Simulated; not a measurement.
How long does r²SCAN take for C2HAlLi?

C2HAlLi (SMILES [Al][C]1[Li][CH]1) has 5 atoms, and is taken here as neutral and with spin multiplicity 2. A run at the r²SCAN-D4/def2-SVP level (60 basis functions) took 2.2 s, on 2 threads of an Arm Neoverse V1. Every run below took under ten seconds.

Neighbour distances: Al–C 1.93 Å, C–C 1.30 Å, Li–C 1.94 to 2.25 Å, C–H 1.09 Å. Single points, computed with an electronic-structure code. Settings: unrestricted. Each run used 2 threads of an Arm Neoverse V1.

Method     Basis                    Energy (hartree)  Wall time  Notes
r²SCAN-D4  def2-SVP (60 functions)  −326.43949        2.2 s      no search from other starts
HF         STO-3G (25 functions)    −321.60682        0.38 s

No cost ratio is given, since the runs differ in settings. ⟨S²⟩ of the unrestricted determinant reaches 1.32, against 0.75 for a pure spin state.

The r²SCAN-D4/def2-SVP run was launched with:
    dft run input.yaml --threads 2 --pin off --max-ram 4350MiB --events-out events.jsonl --progress --plain --runs-dir runs

Each time is the wall time of a single run on a shared host, where other jobs can slow it. The program was a development build of December 2026, and later builds may differ in speed. Unless noted, its times include a search for a lower state from other starts. The results hold for the settings shown, and need not be converged.
